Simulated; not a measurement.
How long does CCSD(T) take for CH3FOS?

CH3FOS has 7 atoms, and is taken here as neutral and with spin multiplicity 1. A run at the CCSD(T)/def2-TZVPP level (177 basis functions) finished in 40 s, on 2 threads of an Arm Neoverse V2. Every run below took under a minute.

Neighbour distances include: C–S 1.63 Å, C–O 1.30 Å, F–H 0.96 Å, O–H 0.99 Å. No bond of normal length joins HF and CH2OS, which come within 1.71 Å. Single points, computed with an electronic-structure code. Each one ran with 2 threads of an Arm Neoverse V2.

Method     Basis                       Energy (hartree)  Correlation energy (hartree)  HOMO–LUMO gap (eV)  Wall time  Notes
LDA        def2-TZVPP (177 functions)  −610.38389        –                             –                   0.85 s
PBE-D4     def2-TZVPP (177 functions)  −612.89889        –                             –                   1.5 s
B97M-V     def2-TZVPP (177 functions)  −613.11770        –                             –                   7.0 s
r²SCAN-D4  def2-TZVPP (177 functions)  −613.15639        –                             –                   2.9 s
B3LYP-D4   def2-TZVPP (177 functions)  −613.30979        –                             –                   1.9 s
PBE0-D4    def2-TZVPP (177 functions)  −612.92436        –                             5.72                1.9 s
ωB97M-V    def2-TZVPP (177 functions)  −613.19262        –                             –                   6.0 s
PBE-QIDH   def2-TZVPP (177 functions)  −612.80447        –                             –                   3.5 s      8 frozen orbitals
MP2        def2-QZVPP (331 functions)  −612.48351        −0.92037                      –                   11 s       8 frozen orbitals
RPA@PBE    def2-TZVPP (177 functions)  −612.81236        −1.32424                      –                   3.2 s      8 frozen orbitals
CCSD(T)    def2-TZVPP (177 functions)  −612.44714        −0.90470                      –                   40 s       8 frozen orbitals

With matching settings and hardware, PBE-QIDH/def2-TZVPP took about 2.3 times as long as PBE-D4/def2-TZVPP, RPA@PBE/def2-TZVPP about 2.1 times and CCSD(T)/def2-TZVPP about 26 times. No ratio to PBE-D4/def2-TZVPP is drawn for MP2/def2-QZVPP, since the runs differ in settings.

The CCSD(T)/def2-TZVPP run was launched with:
    dft run in.yaml --threads 2 --pin off --events-out ev --progress --plain --max-ram 4352MiB

Times are wall-clock times, each measured once on a shared host, where other jobs can slow it. The times of the program are those of a development build of December 2026. Unless noted, its times include a search for a lower state from other starts. The results hold for the settings shown, and need not be converged.
